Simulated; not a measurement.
# What PBE and CCSD(T) cost for CH7B2N

CH7B2N has 11 atoms, and is taken here with a charge of +1 and with spin multiplicity 2. A run at the CCSD(T)/def2-TZVPP level (222 basis functions) finished in 4.4 s, on one NVIDIA H100 GPU and 2 threads of an AMD EPYC 7R13 (Zen 3). Every run below took under a minute.

Neighbour distances: C–N 1.46 Å, B–N 1.42 Å, C–H 1.09 Å, B–H 1.19 to 1.20 Å. Single points, run with an electronic-structure code. Settings: unrestricted.

| Method | Basis | Energy (hartree) | Correlation energy (hartree) | Wall time | Hardware | Notes |
| --- | --- | --- | --- | --- | --- | --- |
| PBE-D4 | def2-TZVPP (222 functions) | −146.24764 | – | 12 s | 2 threads, AMD EPYC 7R13 (Zen 3) |  |
| r²SCAN-D4 | def2-TZVPP (222 functions) | −146.36429 | – | 21 s | 2 threads, AMD EPYC 7R13 (Zen 3) |  |
| B3LYP-D4 | def2-TZVPP (222 functions) | −146.48499 | – | 16 s | 2 threads, AMD EPYC 7R13 (Zen 3) |  |
| PBE0-D4 | def2-TZVPP (222 functions) | −146.26664 | – | 24 s | 2 threads, AMD EPYC 7R13 (Zen 3) |  |
| ωB97M-V | def2-TZVPP (222 functions) | −146.37105 | – | 38 s | 2 threads, AMD EPYC 7R13 (Zen 3) |  |
| B2PLYP | def2-TZVPP (222 functions) | −146.31640 | – | 15 s | 2 threads, AMD EPYC 7R13 (Zen 3) | 4 frozen orbitals |
| MP2 | def2-QZVPP (438 functions) | −146.07968 | −0.56294 | 9.1 s | 1 × NVIDIA H100 + 2 threads, AMD EPYC 7R13 (Zen 3) | 4 frozen orbitals |
| CCSD(T) | def2-TZVPP (222 functions) | −146.11346 | −0.60436 | 4.4 s | 1 × NVIDIA H100 + 2 threads, AMD EPYC 7R13 (Zen 3) | 4 frozen orbitals |

No ratio to PBE-D4/def2-TZVPP is drawn for the higher levels, because of different hardware or settings or searches for a lower state.

The CCSD(T)/def2-TZVPP run was launched with `dft run in.yaml --threads 2 --pin off --events-out ev --progress --plain --max-ram 22528MiB --backend cuda --devices 0, --max-vram 18GiB`.

Times are wall-clock times, each measured once on a host shared with other jobs, which makes it rough. Other jobs may have used the GPU too. The times of the program are those of a development build of December 2026. Unless noted, its times include a search for a lower state from other starts. The results hold for the settings shown, and need not be converged.
